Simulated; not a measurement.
# C2H6CrO2S2 at 7 levels of theory: results, times and hardware

C2H6CrO2S2 has 13 atoms, and is taken here as neutral and with spin multiplicity 1. A run at the MP2/def2-TZVP level (279 basis functions) took 44 s, on 4 threads of an Intel Xeon 6975P-C (Granite Rapids), building on an earlier run.

Neighbour distances: Cr–S 2.02 Å, Cr–O 1.72 Å, C–O 1.40 Å, C–H 1.11 Å. Single points, computed with an electronic-structure code. Settings: def2-TZVP (279 functions); no search from other starts; started from an earlier run. Hardware for each run: 4 threads of an Intel Xeon 6975P-C (Granite Rapids).

| Method | Energy (hartree) | Correlation energy (hartree) | HOMO–LUMO gap (eV) | Dipole (D) | Wall time | Notes |
| --- | --- | --- | --- | --- | --- | --- |
| PBE-D4 | −2070.56029 | – | 1.32 | 1.18 | 3.0 s | also forces |
| revPBE-D4 | −2071.09574 | – | 1.33 | – | 2.8 s |  |
| r²SCAN-D4 | −2071.15691 | – | 1.46 | – | 4.8 s |  |
| HF | −2067.18398 | – | 8.84 | – | 15 s |  |
| PBE0-D4 | −2070.54331 | – | 3.02 | – | 6.0 s |  |
| ωB97X-V | −2070.91442 | – | 7.07 | – | 11 s |  |
| MP2 | −2069.14539 | −1.96140 | – | – | 44 s | 19 frozen orbitals |

No ratio to PBE-D4 is drawn for the higher levels, since the runs differ in settings.

The MP2 run was launched with `dft run in.yaml --threads 4 --pin off --events-out ev --progress --plain --max-ram 4787MiB`.

Times are wall-clock times, each measured once on a shared host, where other jobs can slow it. The program was a development build of December 2026, and later builds may differ in speed. The results hold for the settings shown, and need not be converged.
